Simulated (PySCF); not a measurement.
# What BHandHLYP and PBE0 cost for C10H13N3

C10H13N3 (SMILES CC(C#N)CC(C#N)CC(C)C#N) has 26 atoms, and is taken here as neutral and with spin multiplicity 1. An NMR calculation at the PBE0/pcSseg-1 level (286 basis functions) finished in 75 s in PySCF, on 1 thread of an Arm Neoverse V2. Every run below took under five minutes.

Neighbour distances: C–N 1.14 Å, C–C 1.45 to 1.54 Å, C–H 1.09 to 1.10 Å. NMR calculations, computed with PySCF 2.14.0 (with in-house routines). Settings: density fitting. Each run used 1 thread of an Arm Neoverse V2.

| Method | Basis | Mean C shielding (ppm) | Mean H shielding (ppm) | HOMO–LUMO gap (eV) | Wall time |
| --- | --- | --- | --- | --- | --- |
| BHandHLYP | 6-31G* (208 functions) | 144.6 | 30.47 | 11.95 | 50 s |
| PBE0 | pcSseg-1 (286 functions) | 128.9 | 29.61 | 9.32 | 75 s |

No cost ratio is given, since the runs differ in settings.

Each time is the wall time of a single run on a shared host, where other jobs can slow it. The results hold for the settings shown, and need not be converged.
